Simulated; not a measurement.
# CH4GaNO at 2 levels of theory: results, times and hardware

CH4GaNO has 8 atoms, and is taken here with a charge of −1 and with spin multiplicity 2. A run at the B3LYP-D4/aug-cc-pVTZ level (289 basis functions) finished in 58 s, on 2 threads of an Arm Neoverse V1. Every run below took under a minute.

Neighbour distances include: Ga–O 1.79 Å, Ga–C 1.99 Å, C–N 1.27 Å, Ga–H 1.56 Å. Single points, computed with an electronic-structure code. Settings: unrestricted. Each run used 2 threads of an Arm Neoverse V1.
- B3LYP-D4 (aug-cc-pVTZ, 289 functions; density fitting): 58 s; energy −2095.51991 hartree
- HSE06 (6-31G*, 82 functions; no search from other starts; scalar-relativistic; also forces): 7.5 s; energy −2109.90332 hartree

No cost ratio is given, since the runs differ in settings.

The B3LYP-D4/aug-cc-pVTZ run was launched with `dft run in.yaml --threads 2 --pin off --events-out ev --progress --plain --max-ram 4352MiB`.

Times are wall-clock times, each measured once on a host shared with other jobs, which makes it rough. The program was a development build of December 2026, and later builds may differ in speed. Unless noted, its times include a search for a lower state from other starts. The results hold for the settings shown, and need not be converged.
